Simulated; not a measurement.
# Timings for C3H6BrNSi2: MP2 and CCSD(T)

C3H6BrNSi2 has 13 atoms, and is taken here as neutral and with spin multiplicity 1. A run at the CCSD(T)/def2-SVP level (154 basis functions) needed 39 s, on 4 threads of an Arm Neoverse V2. Every run below took under a minute.

Neighbour distances include: C–Br 1.94 Å, Si–Si 2.66 Å, Si–C 1.86 to 1.93 Å, C–N 1.17 Å. Single points, computed with an electronic-structure code. Each run used 4 threads of an Arm Neoverse V2.

| Method | Basis | Energy (hartree) | Correlation energy (hartree) | Wall time | Notes |
| --- | --- | --- | --- | --- | --- |
| MP2 | def2-TZVPP (340 functions) | −3323.10254 | −1.18936 | 12 s | 23 frozen orbitals |
| CCSD(T) | def2-SVP (154 functions) | −3322.25745 | −1.06317 | 39 s | 23 frozen orbitals |

No ratio is drawn from the two times, since the runs differ in settings.

The CCSD(T)/def2-SVP run was launched with `dft run input.yaml --threads 4 --pin off --max-ram 7830MiB --events-out events.jsonl --progress --plain --runs-dir runs`.

Times are wall-clock times, each measured once on a host shared with other jobs, which makes it rough. The program was a development build of December 2026, and later builds may differ in speed. Unless noted, its times include a search for a lower state from other starts. The results hold for the settings shown, and need not be converged.
